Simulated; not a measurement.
# The cost of calculations on HfZrSi

The system is a crystal of composition HfZrSi. A relaxation of cell and atoms at the r²SCAN level (12 atoms, 8×6×6 k mesh) took 7.6 min, on 2 threads of an Intel Xeon 6975P-C (Granite Rapids).

Starting cell: 12 atoms, space group Ama2, edges of 5.231, 6.595 and 6.595 Å, angles of 90°, 18.96 Å³ per atom. Relaxation of cell and atoms, run with an electronic-structure code. Settings: plane waves to 500 eV with PAW; an 8×6×6 k mesh; no spin polarisation. r²SCAN took 7.6 min on 2 threads of an Intel Xeon 6975P-C (Granite Rapids). Result: relaxed volume 18.97 Å³/atom, no gap.

Starting cell: 12 atoms, space group Pm, edges of 5.204, 6.533 and 6.533 Å, angles of 90°, 18.51 Å³ per atom. Relaxation of cell and atoms, run with an electronic-structure code. Settings: plane waves to 420 eV with PAW; an 8×6×6 k mesh; no spin polarisation. PBEsol took 13 min on 2 threads of an Arm Neoverse V1. Result: relaxed volume 18.51 Å³/atom, no gap.

The r²SCAN run was launched with `dft run input.yaml --threads 2 --pin off --max-ram 5120MiB --backend cpu --events-out ev --progress --plain --runs-dir out`.

Times are wall-clock times, each measured once on a shared host, where other jobs can slow it. The program was a development build of December 2026, and later builds may differ in speed. The results hold for the settings shown, and need not be converged.
